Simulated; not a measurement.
# How long does r²SCAN take for C3H9BFN?

C3H9BFN (SMILES BNCCCF) has 15 atoms, and is taken here as neutral and with spin multiplicity 1. A run at the r²SCAN-D4/def2-SVP level (129 basis functions) finished in 2.0 s, on 2 threads of an Intel Xeon at 2.7 GHz. Every run below took under ten seconds.

Neighbour distances include: C–F 1.38 Å, C–N 1.44 Å, C–C 1.52 to 1.53 Å, B–N 1.38 Å. Single points, computed with an electronic-structure code. Each run used 2 threads of an Intel Xeon at 2.7 GHz.
- r²SCAN-D4 (def2-SVP, 129 functions; no search from other starts): 2.0 s; energy −298.80628 hartree
- HF (STO-3G, 39 functions): 0.32 s; energy −293.65019 hartree

No cost ratio is given, since the runs differ in settings.

The r²SCAN-D4/def2-SVP run was launched with `dft run input.yaml --threads 2 --pin off --max-ram 4350MiB --events-out events.jsonl --progress --plain --runs-dir runs`.

Times are wall-clock times, each measured once on a shared host, where other jobs can slow it. The program was a development build of December 2026, and later builds may differ in speed. Unless noted, its times include a search for a lower state from other starts. Results belong to these settings; their convergence is not shown here.
